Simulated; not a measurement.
# What PBE and CCSD(T) cost for Li2Al2

Li2Al2 has 4 atoms, and is taken here as neutral and with spin multiplicity 1. A run at the CCSD(T)/def2-TZVPPD level (140 basis functions) took 5.5 s, on 4 threads of an Intel Xeon Platinum 8259CL (Cascade Lake), building on an earlier run.

Neighbour distances: Al–Al 2.51 Å, Li–Al 2.72 Å, Li–Li 3.05 Å. Single points, computed with an electronic-structure code. Hardware for each run: 4 threads of an Intel Xeon Platinum 8259CL (Cascade Lake).

| Method | Basis | Energy (hartree) | Correlation energy (hartree) | HOMO–LUMO gap (eV) | Wall time | Notes |
| --- | --- | --- | --- | --- | --- | --- |
| PBE-D4 | def2-TZVPD (120 functions) | −499.56906 | – | 0.54 | 0.91 s | no search from other starts; started from an earlier run |
| r²SCAN-D4 | def2-TZVPD (120 functions) | −499.80600 | – | 0.65 | 1.6 s | no search from other starts; started from an earlier run |
| PBE0-D4 | def2-TZVPD (120 functions) | −499.61138 | – | 1.80 | 1.1 s |  |
| CCSD(T) | def2-TZVPPD (140 functions) | −498.96889 | −0.28865 | – | 5.5 s | 10 frozen orbitals; no search from other starts; started from an earlier run |

No ratio to PBE-D4/def2-TZVPD is drawn for r²SCAN-D4/def2-TZVPD, PBE0-D4/def2-TZVPD or CCSD(T)/def2-TZVPPD, because of different settings or a start from an earlier run.

The CCSD(T)/def2-TZVPPD run was launched with `dft run in.yaml --threads 4 --pin off --events-out ev --progress --plain --max-ram 3916MiB`.

Each time is the wall time of a single run on a host shared with other jobs, which makes it rough. The times of the program are those of a development build of December 2026. Unless noted, its times include a search for a lower state from other starts. The results hold for the settings shown, and need not be converged.
